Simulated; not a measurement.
The cost of calculations on ZnAl32N32

The system is a supercell of composition ZnAl32N32 with a charge of +1 per cell. A run at the HSE06 level (65 atoms, 1×1×1 shifted k mesh) finished in 3.9 min, on 7 threads of an Arm Neoverse V2. Every run below took under five minutes.

Cell: 65 atoms, edges of 8.755 Å, angles of 90°, 10.33 Å³ per atom. Single point with forces, populations and analysis of states, run with an electronic-structure code. Settings: plane waves to 420 eV with PAW; a 1×1×1 shifted k mesh; spin-polarised; symmetry off. HSE06 took 3.9 min on 7 threads of an Arm Neoverse V2. Result: gap 0.61 eV, largest force 0.217 eV/Å, net moment 1.00 μB.

At one k point in this cell, the results of HSE06 may be off.

Starting cell: 65 atoms, edges of 8.755 Å, angles of 90°, 10.33 Å³ per atom. Its atoms' positions may differ from those above. Relaxation of the atoms, computed with an electronic-structure code. Further output: populations. Settings: plane waves to 420 eV with PAW; a 1×1×1 shifted k mesh; spin-polarised; symmetry off. PBEsol took 55 s on 7 threads of an Arm Neoverse V2. Result: gap 0.23 eV, net moment 1.00 μB.

The HSE06 run was launched with:
    dft run in.yaml --threads 7 --pin off --max-ram 13300MiB --runs-dir r --events-out ev --progress --plain

Each time is the wall time of a single run on a shared host, where other jobs can slow it. The program was a development build of December 2026, and later builds may differ in speed. With spin, its times can include a search for a lower state. Gaps lie between the cell's highest filled and lowest empty level on the k mesh. The 1×1×1 mesh is coarse, and a denser one would cost more. The results hold for the settings shown, and need not be converged.
